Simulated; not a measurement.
# The cost of calculations on ZnSi2NH6F

ZnSi2NH6F has 11 atoms, and is taken here as neutral and with spin multiplicity 1. A run at the r²SCAN-D4/def2-SVP level (125 basis functions) needed 3.9 s, on 2 threads of an AMD EPYC 7R43 (Zen 3). Every run below took under ten seconds.

Neighbour distances include: Zn–Si 2.34 Å, Zn–N 1.93 Å, Si–N 1.72 Å, N–F 1.50 Å. Single points, run with an electronic-structure code. Hardware for each run: 2 threads of an AMD EPYC 7R43 (Zen 3).
- r²SCAN-D4 (def2-SVP, 125 functions; no search from other starts): 3.9 s; energy −2515.79800 hartree, HOMO–LUMO gap 3.35 eV
- HF (STO-3G, 52 functions): 3.9 s; energy −2483.70046 hartree

No cost ratio is given, since the runs differ in settings.

The r²SCAN-D4/def2-SVP run was launched with `dft run input.yaml --threads 2 --pin off --max-ram 5220MiB --events-out events.jsonl --progress --plain --runs-dir runs`.

Times are wall-clock times, each measured once on a shared host, where other jobs can slow it. The program was a development build of December 2026, and later builds may differ in speed. Unless noted, its times include a search for a lower state from other starts. The results hold for the settings shown, and need not be converged.
